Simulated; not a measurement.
Timings for C6H11: HF and r²SCAN

C6H11 (SMILES C[C+]1CCC1C) has 17 atoms, and is taken here with a charge of +1 and with spin multiplicity 1. A run at the r²SCAN-D4/def2-SVP level (139 basis functions) finished in 1.9 s, on 4 threads of an Arm Neoverse V1. Every run below took under ten seconds.

Neighbour distances: C–C 1.43 to 1.55 Å, C–H 1.09 to 1.10 Å. Single points, run with an electronic-structure code. Each run used 4 threads of an Arm Neoverse V1.

Method     Basis                     Energy (hartree)  Wall time  Notes
r²SCAN-D4  def2-SVP (139 functions)  −234.61569        1.9 s      no search from other starts
HF         STO-3G (41 functions)     −230.60264        0.16 s

No ratio is drawn from the two times, since the runs differ in settings.

The r²SCAN-D4/def2-SVP run was launched with:
    dft run input.yaml --threads 4 --pin off --max-ram 7830MiB --events-out events.jsonl --progress --plain --runs-dir runs

Each time is the wall time of a single run on a shared host, where other jobs can slow it. The program was a development build of December 2026, and later builds may differ in speed. Unless noted, its times include a search for a lower state from other starts. The results hold for the settings shown, and need not be converged.
